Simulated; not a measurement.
# What PBE and CCSD(T) cost for C3H5N

C3H5N has 9 atoms, and is taken here as neutral and with spin multiplicity 1. A run at the CCSD(T)/def2-TZVPP level (194 basis functions) took 58 s, on 2 threads of an Arm Neoverse V1.

Neighbour distances: C–N 1.35 Å, C–C 1.20 to 1.45 Å, N–H 1.01 Å, C–H 1.09 Å. Single points, run with an electronic-structure code. Settings: def2-TZVPP (194 functions). Each one ran with 2 threads of an Arm Neoverse V1.
- PBE-D4: 1.9 s; energy −171.85735 hartree
- r²SCAN-D4: 3.6 s; energy −171.97089 hartree
- B3LYP-D4: 2.5 s; energy −172.09134 hartree
- PBE0-D4: 2.5 s; energy −171.87047 hartree, HOMO–LUMO gap 7.01 eV
- ωB97M-V: 7.5 s; energy −171.99847 hartree
- CCSD(T) (4 frozen orbitals): 58 s; energy −171.70680 hartree, correlation energy −0.74337 hartree

With matching settings and hardware, r²SCAN-D4 took about 2.0 times as long as PBE-D4, ωB97M-V about 4.1 times and CCSD(T) about 31 times.

The CCSD(T) run was launched with `dft run in.yaml --threads 2 --pin off --events-out ev --progress --plain --max-ram 4352MiB`.

Times are wall-clock times, each measured once on a shared host, where other jobs can slow it. The program was a development build of December 2026, and later builds may differ in speed. Unless noted, its times include a search for a lower state from other starts. The results hold for the settings shown, and need not be converged.
